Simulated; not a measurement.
# AlBNH2F2 at 2 levels of theory: results, times and hardware

AlBNH2F2 has 7 atoms, and is taken here with a charge of +1 and with spin multiplicity 3, which need not be its ground state. A run at the PBE0/def2-TZVPD level (215 basis functions) took 1.9 min, on 1 thread of an Arm Neoverse V2. Every run below took under five minutes.

Neighbour distances include: Al–F 1.62 to 1.85 Å, Al–N 1.79 Å, Al–B 2.34 Å, B–F 1.51 Å. Single point, run with an electronic-structure code. Settings: def2-TZVPD (215 functions); unrestricted. PBE0 took 1.9 min on 1 thread of an Arm Neoverse V2. Result: energy −522.33014 hartree.

Another geometry was used too. Neighbour distances include: Al–F 1.61 to 1.80 Å, Al–N 1.83 Å, Al–B 2.31 Å, B–F 1.48 Å. Single point, run with an electronic-structure code. Settings: def2-SVP (84 functions); unrestricted; no search from other starts. r²SCAN-D4 took 6.6 s on 1 thread of an Arm Neoverse V2. Result: energy −522.15139 hartree.

The PBE0/def2-TZVPD run was launched with `dft run input.yaml --threads 1 --pin off --max-ram 2610MiB --events-out events.jsonl --progress --plain --runs-dir runs`.

Each time is the wall time of a single run on a host shared with other jobs, which makes it rough. The program was a development build of December 2026, and later builds may differ in speed. Unless noted, its times include a search for a lower state from other starts. The results hold for the settings shown, and need not be converged.
